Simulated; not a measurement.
# BSiHOF: results and run times by method

BSiHOF (SMILES [O-]B=[SiH]F) has 5 atoms, and is taken here with a charge of −1 and with spin multiplicity 1. A run at the CCSD(T)/def2-SVPD level (98 basis functions) needed 6.9 s, on 1 thread of an Intel Xeon 6975P-C (Granite Rapids). Every run below took under ten seconds.

Neighbour distances: Si–F 1.75 Å, B–Si 2.06 Å, B–O 1.24 Å, Si–H 1.56 Å. Single points, run with an electronic-structure code. Each one ran with 1 thread of an Intel Xeon 6975P-C (Granite Rapids).
- PBE0 (def2-TZVPD, 169 functions; also forces): 3.6 s; energy −489.90345 hartree, HOMO–LUMO gap 4.51 eV
- MP2 (def2-TZVPPD, 182 functions; 8 frozen orbitals): 4.2 s; energy −489.40850 hartree, correlation energy −0.70332 hartree
- CCSD(T) (def2-SVPD, 98 functions; 8 frozen orbitals): 6.9 s; energy −488.98569 hartree, correlation energy −0.61526 hartree

No ratio to PBE0/def2-TZVPD is drawn for MP2/def2-TZVPPD or CCSD(T)/def2-SVPD, since the runs differ in settings.

Another geometry was used too. Neighbour distances: Si–F 1.73 Å, B–Si 1.89 Å, B–O 1.22 Å, Si–H 1.51 Å. Single point, run with an electronic-structure code. Settings: def2-SVPD (98 functions); no search from other starts. r²SCAN-D4 took 1.5 s on 1 thread of an Intel Xeon 6975P-C (Granite Rapids). Result: energy −489.77625 hartree, HOMO–LUMO gap 2.58 eV.

The highest filled level lies above zero in at least one run, where the extra charge is then held only by the finite basis.

The CCSD(T)/def2-SVPD run was launched with `dft run input.yaml --threads 1 --pin off --max-ram 2610MiB --events-out events.jsonl --progress --plain --runs-dir runs`.

Each time is the wall time of a single run on a host shared with other jobs, which makes it rough. The program was a development build of December 2026, and later builds may differ in speed. Unless noted, its times include a search for a lower state from other starts. Results belong to these settings; their convergence is not shown here.
